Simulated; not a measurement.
Timings for SrSi2: PBE and r²SCAN

The system is a crystal of composition SrSi2. A run at the r²SCAN level (12 atoms, 5×5×5 k mesh) took 39 s, on 1 thread of an Intel Xeon Platinum 8175M (Skylake).

Starting cell: 12 atoms, space group P4_132, edges of 6.535 Å, angles of 90°, 23.26 Å³ per atom. Relaxation of the atoms, computed with an electronic-structure code. Further output: populations and field gradients. Settings: plane waves to 420 eV with PAW; a 5×5×5 k mesh; no spin polarisation. PBE took 36 s on 1 thread of an Intel Xeon Platinum 8175M (Skylake). Result: no gap.

Cell: 12 atoms, space group P4_132, edges of 6.535 Å, angles of 90°, 23.26 Å³ per atom. Single point with forces, stress, populations and field gradients, run with an electronic-structure code. Settings: plane waves to 500 eV with PAW; a 5×5×5 k mesh; no spin polarisation. r²SCAN took 39 s on 1 thread of an Intel Xeon Platinum 8175M (Skylake). Result: gap 0.14 eV, pressure 0.2 GPa, largest force 0.047 eV/Å.

The r²SCAN run was launched with:
    dft run input.yaml --threads 1 --pin off --max-ram 2560MiB --backend cpu --events-out ev --progress --plain --runs-dir out

Times are wall-clock times, each measured once on a host shared with other jobs, which makes it rough. The program was a development build of December 2026, and later builds may differ in speed. Gaps are read on the k mesh, which can miss the band edges. The results hold for the settings shown, and need not be converged.
